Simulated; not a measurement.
# How long does CCSD(T) take for BAsH3F?

BAsH3F (SMILES FB[AsH2]) has 6 atoms, and is taken here as neutral and with spin multiplicity 1. A run at the CCSD(T)/def2-TZVPP level (152 basis functions) took 25 s, on 2 threads of an Arm Neoverse V2.

Neighbour distances: B–As 2.03 Å, B–F 1.32 Å, As–H 1.52 Å, B–H 1.20 Å. Single points, run with an electronic-structure code. Hardware for each run: 2 threads of an Arm Neoverse V2.

| Method | Basis | Energy (hartree) | Correlation energy (hartree) | HOMO–LUMO gap (eV) | Dipole (D) | Wall time | Notes |
| --- | --- | --- | --- | --- | --- | --- | --- |
| LDA | def2-TZVPP (152 functions) | −2358.23079 | – | 4.05 | – | 0.70 s |  |
| revPBE-D4 | def2-TZVPP (152 functions) | −2362.25170 | – | 4.22 | – | 1.2 s |  |
| B97M-V | def2-TZVPP (152 functions) | −2362.02421 | – | 4.73 | – | 6.0 s |  |
| r²SCAN-D4 | def2-TZVPP (152 functions) | −2362.39412 | – | 4.76 | 0.67 | 2.9 s | also forces |
| BHLYP-D4 | def2-TZVPP (152 functions) | −2362.40180 | – | 8.28 | – | 1.8 s |  |
| HSE06-D4 | def2-TZVPP (152 functions) | −2362.05400 | – | 5.48 | – | 1.9 s |  |
| PBE0-D4 | def2-TZVPP (152 functions) | −2362.05855 | – | 6.26 | – | 1.4 s |  |
| B2PLYP | def2-TZVPP (152 functions) | −2362.00937 | – | – | – | 2.7 s | 11 frozen orbitals |
| MP2 | def2-QZVPP (293 functions) | −2361.15191 | −0.93595 | – | – | 9.5 s | 11 frozen orbitals |
| RPA@PBE | def2-TZVPP (152 functions) | −2361.10829 | −0.99027 | – | – | 2.4 s | 11 frozen orbitals |
| CCSD(T) | def2-TZVPP (152 functions) | −2360.82980 | −0.66476 | – | – | 25 s | 11 frozen orbitals |

At the same numerical settings on the same kind of machine, B2PLYP/def2-TZVPP took about 2.2 times as long as revPBE-D4/def2-TZVPP, RPA@PBE/def2-TZVPP about 1.9 times and CCSD(T)/def2-TZVPP about 20 times. No ratio to revPBE-D4/def2-TZVPP is drawn for r²SCAN-D4/def2-TZVPP or MP2/def2-QZVPP, since the runs differ in settings.

The CCSD(T)/def2-TZVPP run was launched with `dft run in.yaml --threads 2 --pin off --events-out ev --progress --plain --max-ram 4352MiB`.

Times are wall-clock times, each measured once on a host shared with other jobs, which makes it rough. The program was a development build of December 2026, and later builds may differ in speed. Unless noted, its times include a search for a lower state from other starts. The results hold for the settings shown, and need not be converged.
